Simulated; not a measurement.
# C5H9B at 3 levels of theory: results, times and hardware

C5H9B (SMILES B1CC=CCC1) has 15 atoms, and is taken here as neutral and with spin multiplicity 1. A run at the CCSD(T)/def2-SVP level (129 basis functions) finished in 15 s, on 2 threads of an Intel Xeon.

Neighbour distances: C–C 1.34 to 1.53 Å, B–C 1.56 to 1.57 Å, C–H 1.10 to 1.12 Å, B–H 1.21 Å. Single points, computed with an electronic-structure code. Each run used 2 threads of an Intel Xeon.

| Method | Basis | Energy (hartree) | Correlation energy (hartree) | Wall time | Notes |
| --- | --- | --- | --- | --- | --- |
| MP2 | def2-TZVPP (312 functions) | −220.24770 | −0.92610 | 14 s | 6 frozen orbitals |
| CCSD(T) | def2-SVP (129 functions) | −219.94413 | −0.85709 | 15 s | 6 frozen orbitals |

No cost ratio is given, since the runs differ in settings.

Another geometry was used too. Neighbour distances: C–C 1.32 to 1.54 Å, B–C 1.57 to 1.58 Å, C–H 1.08 to 1.10 Å, B–H 1.17 Å. Single point, computed with an electronic-structure code. Settings: def2-SVP (129 functions); no search from other starts. r²SCAN-D4 took 3.3 s on 2 threads of an Intel Xeon. Result: energy −220.46951 hartree.

The CCSD(T)/def2-SVP run was launched with `dft run input.yaml --threads 2 --pin off --max-ram 4350MiB --events-out events.jsonl --progress --plain --runs-dir runs`.

Times are wall-clock times, each measured once on a host shared with other jobs, which makes it rough. The program was a development build of December 2026, and later builds may differ in speed. Unless noted, its times include a search for a lower state from other starts. The results hold for the settings shown, and need not be converged.
